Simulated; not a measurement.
How long does CCSD(T) take for CH5NO2S?

CH5NO2S has 10 atoms, and is taken here as neutral and with spin multiplicity 1. A run at the CCSD(T)/def2-TZVPP level (236 basis functions) needed 63 s, on 4 threads of a virtual AMD Turin. Every run below took under five minutes.

Neighbour distances include: C–S 1.67 Å, C–O 1.31 Å, C–N 1.34 Å, O–H 0.96 to 1.00 Å. No bond of normal length joins H2O and CH3NOS, which come within 1.63 Å. The geometry need not be a minimum. Single points, computed with an electronic-structure code. Each run used 4 threads of a virtual AMD Turin.

Method     Basis                       Energy (hartree)  Correlation energy (hartree)  HOMO–LUMO gap (eV)  Wall time  Notes
BLYP-D4    def2-TZVPP (236 functions)  −644.62264        –                             –                   1.4 s
PBE-D4     def2-TZVPP (236 functions)  −644.23393        –                             –                   1.4 s
B97M-V     def2-TZVPP (236 functions)  −644.50473        –                             –                   3.9 s
r²SCAN-D4  def2-TZVPP (236 functions)  −644.51519        –                             –                   1.8 s
HF         STO-3G (34 functions)       −634.84319        –                             –                   0.15 s
B3LYP-D4   def2-TZVPP (236 functions)  −644.69620        –                             –                   1.7 s
PBE0-D4    def2-TZVPP (236 functions)  −644.26370        –                             6.46                1.6 s
ωB97M-V    def2-TZVPP (236 functions)  −644.55898        –                             –                   3.6 s
B2PLYP     def2-TZVPP (236 functions)  −644.36304        –                             –                   3.3 s      9 frozen orbitals
MP2        def2-QZVPP (448 functions)  −643.77840        −1.12611                      –                   11 s       9 frozen orbitals
RPA@PBE    def2-TZVPP (236 functions)  −644.19820        −1.63105                      –                   2.8 s      9 frozen orbitals
CCSD(T)    def2-TZVPP (236 functions)  −643.74382        −1.11393                      –                   63 s       9 frozen orbitals

With matching settings and hardware, B2PLYP/def2-TZVPP took about 2.3 times as long as PBE-D4/def2-TZVPP, RPA@PBE/def2-TZVPP about 2.0 times and CCSD(T)/def2-TZVPP about 45 times. No ratio to PBE-D4/def2-TZVPP is drawn for MP2/def2-QZVPP, since the runs differ in settings.

The CCSD(T)/def2-TZVPP run was launched with:
    dft run in.yaml --threads 4 --pin off --events-out ev --progress --plain --max-ram 9574MiB

Times are wall-clock times, each measured once on a shared host, where other jobs can slow it. The times of the program are those of a development build of December 2026. Unless noted, its times include a search for a lower state from other starts. Results belong to these settings; their convergence is not shown here.
